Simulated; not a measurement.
# What r²SCAN and PBE0 cost for Al2N2H4F4

Al2N2H4F4 has 12 atoms, and is taken here as neutral and with spin multiplicity 3, which need not be its ground state. A run at the PBE0/def2-SVPD level (212 basis functions) finished in 3.3 min, on 2 threads of an Arm Neoverse V2.

Neighbour distances: Al–Al 2.77 Å, Al–F 1.67 Å, Al–N 1.94 Å, N–H 1.02 Å. Single point, run with an electronic-structure code. Settings: def2-SVPD (212 functions); unrestricted. PBE0 took 3.3 min on 2 threads of an Arm Neoverse V2. Result: energy −995.10843 hartree.

Another geometry was used too. Neighbour distances: Al–Al 2.68 Å, Al–F 1.64 Å, Al–N 1.94 Å, N–H 1.02 Å. Single point, run with an electronic-structure code. Settings: def2-SVP (140 functions); unrestricted; no search from other starts. r²SCAN-D4 took 11 s on 2 threads of an Arm Neoverse V2. Result: energy −995.52640 hartree.

The PBE0/def2-SVPD run was launched with `dft run input.yaml --threads 2 --pin off --max-ram 6090MiB --events-out events.jsonl --progress --plain --runs-dir runs`.

Times are wall-clock times, each measured once on a shared host, where other jobs can slow it. The times of the program are those of a development build of December 2026. Unless noted, its times include a search for a lower state from other starts. The results hold for the settings shown, and need not be converged.
